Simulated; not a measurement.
# What PBE and MP2 cost for Ga3As4

Ga3As4 has 7 atoms, and is taken here with a charge of −1 and with spin multiplicity 5, which need not be its ground state. A run at the MP2/def2-SVPD level (266 basis functions) took 1.7 min, on 4 threads of an Intel Xeon at 2.5 GHz, building on an earlier run.

Neighbour distances: As–As 2.45 to 2.46 Å, Ga–As 2.50 to 2.76 Å, Ga–Ga 2.71 Å. Single points, computed with an electronic-structure code. Settings: unrestricted; no search from other starts. Hardware for each run: 4 threads of an Intel Xeon at 2.5 GHz.
- BLYP-D4 (def2-SVP, 224 functions; started from an earlier run): 15 s; energy −14716.85229 hartree
- PBE-D4 (def2-SVP, 224 functions; started from an earlier run): 17 s; energy −14714.24792 hartree
- r²SCAN-D4 (def2-SVP, 224 functions; started from an earlier run): 46 s; energy −14716.39592 hartree
- HF (STO-3G, 126 functions): 2.6 min; energy −14540.23655 hartree
- PBE0-D4 (def2-SVP, 224 functions; started from an earlier run): 32 s; energy −14714.59883 hartree
- MP2 (def2-SVPD, 266 functions; 63 frozen orbitals; started from an earlier run): 1.7 min; energy −14706.39748 hartree, correlation energy −1.57710 hartree

No ratio to PBE-D4/def2-SVP is drawn for r²SCAN-D4/def2-SVP, PBE0-D4/def2-SVP or MP2/def2-SVPD, because of different settings or a start from an earlier run. The highest filled level lies above zero in at least one run, where the extra charge is then held only by the finite basis. ⟨S²⟩ of the unrestricted determinant reaches 7.45, against 6.00 for a pure spin state.

The MP2/def2-SVPD run was launched with `dft run in.yaml --threads 4 --pin off --events-out ev --progress --plain --max-ram 6963MiB`.

Each time is the wall time of a single run on a shared host, where other jobs can slow it. The times of the program are those of a development build of December 2026. The results hold for the settings shown, and need not be converged.
